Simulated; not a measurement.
In5Al3N8: results and run times by method

The system is a periodic cell of composition In5Al3N8. A run at the HSE06 level (96 atoms, 1×1×1 shifted k mesh) took 32 s, on one NVIDIA GB200 GPU and 8 threads of an Arm Neoverse V2. Every run below took under a minute.

Cell: 96 atoms, space group P1, edges of 10.123, 11.671 and 10.874 Å, angles of 90°, 13.38 Å³ per atom. Single point with forces, populations and analysis of states, computed with an electronic-structure code. Settings: plane waves to 420 eV with PAW; a 1×1×1 shifted k mesh; no spin polarisation; symmetry off. HSE06 took 32 s on one NVIDIA GB200 GPU and 8 threads of an Arm Neoverse V2. Result: gap 3.02 eV, largest force 0.146 eV/Å.

Starting cell: 96 atoms, space group P1, edges of 10.128, 11.695 and 10.873 Å, angles of 90°, 13.42 Å³ per atom. Relaxation of the atoms and part of the cell, computed with an electronic-structure code. Further output: populations. Settings: plane waves to 420 eV with PAW; a 1×1×1 shifted k mesh; no spin polarisation; symmetry off. PBEsol took 6.4 s on one NVIDIA GB200 GPU and 8 threads of an Arm Neoverse V2. Result: relaxed volume 13.38 Å³/atom, gap 1.93 eV.

The HSE06 run was launched with:
    dft run in.yaml --threads 8 --pin off --max-ram 118750MiB --runs-dir r --events-out ev --progress --plain --backend cuda --devices 0, --max-vram 170GiB

Each time is the wall time of a single run on a shared host, where other jobs can slow it. Other jobs may have used the GPU too. The times of the program are those of a development build of December 2026. Gaps are read on the k mesh, which can miss the band edges. The results hold for the settings shown, and need not be converged.
